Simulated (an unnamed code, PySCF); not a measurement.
# How long does CCSD(T) take for C6H8S?

C6H8S (SMILES Cc1cscc1C) has 15 atoms, and is taken here as neutral and with spin multiplicity 1. A run at the CCSD(T)/def2-SVP level (142 basis functions) finished in 51 s in the unnamed code, on 2 threads of an Arm Neoverse V2.

Neighbour distances: C–S 1.72 Å, C–C 1.36 to 1.49 Å, C–H 1.07 to 1.09 Å. NMR calculations, run with PySCF 2.14.0 (with in-house routines). Settings: density fitting. Each one ran with 1 thread of an Arm Neoverse V2.

| Method | Basis | Mean C shielding (ppm) | Mean H shielding (ppm) | HOMO–LUMO gap (eV) | Notes |
| --- | --- | --- | --- | --- | --- |
| OLYP | pcSseg-1 (166 functions) | 92.1 | 28.35 | 4.63 |  |
| PW91 | pcSseg-1 (166 functions) | 87.0 | 28.26 | 4.61 |  |
| PBE0 | Sadlej pVTZ (248 functions) | 102.3 | 28.51 | 6.40 | also field gradients |

No ratio to OLYP/pcSseg-1 is drawn for PBE0, since the runs differ in settings.

Another geometry was used too. Neighbour distances: C–S 1.73 Å, C–C 1.38 to 1.50 Å, C–H 1.10 to 1.11 Å. Single points, computed with the unnamed code. Each one ran with 2 threads of an Arm Neoverse V2.

| Method | Basis | Energy (hartree) | Correlation energy (hartree) | Wall time | Notes |
| --- | --- | --- | --- | --- | --- |
| MP2 | def2-TZVPP (340 functions) | −630.64453 | −1.16676 | 19 s | 11 frozen orbitals |
| CCSD(T) | def2-SVP (142 functions) | −630.13495 | −1.04918 | 51 s | 11 frozen orbitals |

No cost ratio is given, since the runs differ in settings.

Neighbour distances: C–S 1.72 Å, C–C 1.36 to 1.49 Å, C–H 1.07 to 1.09 Å. Single point, run with the unnamed code. Settings: def2-SVP (142 functions); no search from other starts. r²SCAN-D4 took 3.6 s on 2 threads of an Arm Neoverse V2. Result: energy −631.18219 hartree, HOMO–LUMO gap 4.98 eV.

The CCSD(T)/def2-SVP run was launched with `dft run input.yaml --threads 2 --pin off --max-ram 5220MiB --events-out events.jsonl --progress --plain --runs-dir runs`.

Each time is the wall time of a single run on a shared host, where other jobs can slow it. The times of the unnamed code are those of a development build of December 2026. Unless noted, its times include a search for a lower state from other starts. Results belong to these settings; their convergence is not shown here.
